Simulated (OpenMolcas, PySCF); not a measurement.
# What PBE and CCSDT cost for NaCl

NaCl (SMILES [Na][Cl]) has 2 atoms, and is taken here as neutral and with spin multiplicity 3, which need not be its ground state. A run at the CCSDT/STO-6G level (18 basis functions) took 1.6 s in PySCF, on 1 thread of an Arm Neoverse V1.

Neighbour distances: Na–Cl 2.36 Å. Single points, computed with PySCF 2.14.0. Settings: unrestricted. Hardware for each run: 1 thread of an Arm Neoverse V1.

| Method | Basis | Energy (hartree) | Correlation energy (hartree) | Dipole (D) | Wall time | Notes |
| --- | --- | --- | --- | --- | --- | --- |
| PBE | STO-6G (18 functions) | −619.64336 | – | 1.19 | 2.2 s |  |
| r²SCAN | STO-6G (18 functions) | −619.93933 | – | 1.22 | 3.0 s |  |
| HF | STO-3G (18 functions) | −614.17792 | – | 1.24 | 0.85 s |  |
| B3LYP | STO-6G (18 functions) | −619.97634 | – | 1.18 | 2.4 s |  |
| M06-2X | STO-6G (18 functions) | −619.91877 | – | 1.24 | 5.1 s |  |
| PBE0 | STO-6G (18 functions) | −619.73612 | – | 1.19 | 2.2 s |  |
| B2PLYP | STO-6G (18 functions) | −619.70630 | – | – | 2.6 s | 6 frozen orbitals |
| MP2 | STO-6G (18 functions) | −618.99177 | −0.04050 | – | 1.0 s | 6 frozen orbitals |
| CISD | STO-6G (18 functions) | −618.99322 | −0.04196 | – | 1.1 s | 6 frozen orbitals |
| CCSD(T) | STO-6G (18 functions) | −618.99511 | −0.04385 | – | 0.97 s | 6 frozen orbitals |
| CCSDT | STO-6G (18 functions) | −618.99514 | −0.04387 | – | 1.6 s | 6 frozen orbitals |

At the same numerical settings on the same kind of machine, M06-2X/STO-6G took about 1.7 times as long as r²SCAN/STO-6G. No ratio to r²SCAN/STO-6G is drawn for the other higher levels, because of a very short run.

The geometry is the same as above. Single points, run with OpenMolcas 26.06. Settings: STO-3G (18 functions); unrestricted. Hardware for each run: 1 thread of an Arm Neoverse V1.

| Method | Energy (hartree) | Dipole (D) |
| --- | --- | --- |
| PBE | −614.83970 | 1.17 |
| r²SCAN | −615.13113 | 1.21 |
| HF | −614.17792 | 1.24 |
| PBE0 | −614.94126 | 1.17 |

The CCSDT/STO-6G run was launched with `OMP_NUM_THREADS=1 python run.py`.

Times are wall-clock times, each measured once on a shared host, where other jobs can slow it. Results belong to these settings; their convergence is not shown here.
